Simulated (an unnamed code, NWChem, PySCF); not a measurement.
# How long does CCSD(T) take for InNH2Cl2?

InNH2Cl2 has 6 atoms, and is taken here as neutral and with spin multiplicity 1. A run at the CCSD(T)/def2-TZVPP level (193 basis functions) finished in 59 s in the unnamed code, on 4 threads of an Arm Neoverse V2, building on an earlier run.

Neighbour distances: In–Cl 2.33 Å, In–N 2.01 Å, N–H 1.02 Å. Single points, run with the unnamed code. Settings: no search from other starts. Each run used 4 threads of an Arm Neoverse V2.

| Method | Basis | Energy (hartree) | Correlation energy (hartree) | HOMO–LUMO gap (eV) | Wall time | Notes |
| --- | --- | --- | --- | --- | --- | --- |
| LDA | def2-TZVP (167 functions) | −1162.90996 | – | 3.53 | 0.70 s | core potential; started from an earlier run |
| PBE-D4 | def2-TZVP (167 functions) | −1166.22159 | – | 3.62 | 1.1 s | core potential; started from an earlier run |
| B97M-V | def2-TZVP (167 functions) | −1166.41169 | – | 4.11 | 5.0 s | core potential; started from an earlier run |
| r²SCAN-D4 | def2-TZVP (167 functions) | −1166.64013 | – | 4.13 | 2.9 s | core potential; started from an earlier run |
| HF | def2-TZVP (167 functions) | −1163.99619 | – | 12.43 | 1.1 s | core potential; started from an earlier run |
| B3LYP-D4 | def2-TZVP (167 functions) | −1166.76222 | – | 5.31 | 1.9 s | core potential; started from an earlier run |
| LC-ωPBE | def2-TZVP (167 functions) | −1166.40214 | – | 10.94 | 1.6 s | core potential; started from an earlier run |
| ωB97M-V | def2-TZVP (167 functions) | −1166.54036 | – | 10.11 | 6.0 s | core potential; started from an earlier run |
| B2GP-PLYP | STO-3G (52 functions) | −6649.50671 | – | – | 1.5 s | 29 frozen orbitals; also forces |
| MP2 | def2-TZVP (167 functions) | −1164.85128 | −0.85508 | – | 1.4 s | 15 frozen orbitals; core potential; started from an earlier run |
| RPA@PBE | def2-TZVP (167 functions) | −1165.25775 | −1.32085 | – | 2.9 s | 15 frozen orbitals; core potential; started from an earlier run |
| CCSD(T) | def2-TZVPP (193 functions) | −1164.93114 | −0.93301 | – | 59 s | 15 frozen orbitals; core potential; started from an earlier run |

No ratio to PBE-D4/def2-TZVP is drawn for the higher levels, because of different settings or a start from an earlier run.

Another geometry was used too. Neighbour distances: In–Cl 2.31 Å, In–N 2.00 Å, N–H 1.01 Å. Single points, run with PySCF 2.14.0. Settings: def2-TZVPP (193 functions); density fitting; core potential. Hardware for each run: 2 threads of an Intel Xeon 6975P-C (Granite Rapids).

| Method | Energy (hartree) | Correlation energy (hartree) | HOMO–LUMO gap (eV) | Dipole (D) | Notes |
| --- | --- | --- | --- | --- | --- |
| PBE-D4 | −1166.22309 | – | 3.76 | 2.91 |  |
| r²SCAN-D4 | −1166.64259 | – | 4.28 | 2.97 |  |
| PBE0-D4 | −1166.29813 | – | 6.01 | 2.92 |  |
| PBE-QIDH | −1165.91764 | – | – | – | 15 frozen orbitals |
| MP2 | −1164.86703 | −0.86851 | – | – | 15 frozen orbitals |
| CCSD(T) | −1164.93208 | −0.93356 | – | – | 15 frozen orbitals |

MP2 gives 93 % of the correlation energy of CCSD(T).

Another geometry was used too. Neighbour distances: In–Cl 2.29 Å, In–N 2.05 Å, N–H 1.02 Å. Single points, run with NWChem 7.3.0. Settings: def2-SVP (86 functions); core potential.

| Method | Energy (hartree) | HOMO–LUMO gap (eV) | Dipole (D) | Hardware | Notes |
| --- | --- | --- | --- | --- | --- |
| r²SCAN | −1166.24232 | 4.14 | 2.83 | 1 thread, AMD EPYC 9R45 (Zen 5) | also forces |
| HF | −1163.59926 | 12.43 | 2.76 | 1 thread, AMD EPYC 7R13 (Zen 3) | also forces |
| B3LYP | −1166.34813 | – | 2.69 | 1 thread, AMD EPYC 9R45 (Zen 5) | also forces |
| B2PLYP | −1165.63171 | – | – | 1 thread, AMD EPYC 7R13 (Zen 3) | 15 frozen orbitals |

The CCSD(T)/def2-TZVPP (unnamed code) run was launched with `dft run in.yaml --threads 4 --pin off --events-out ev --progress --plain --max-ram 3916MiB`.

Times are wall-clock times, each measured once on a shared host, where other jobs can slow it. The times of the unnamed code are those of a development build of December 2026. The results hold for the settings shown, and need not be converged.
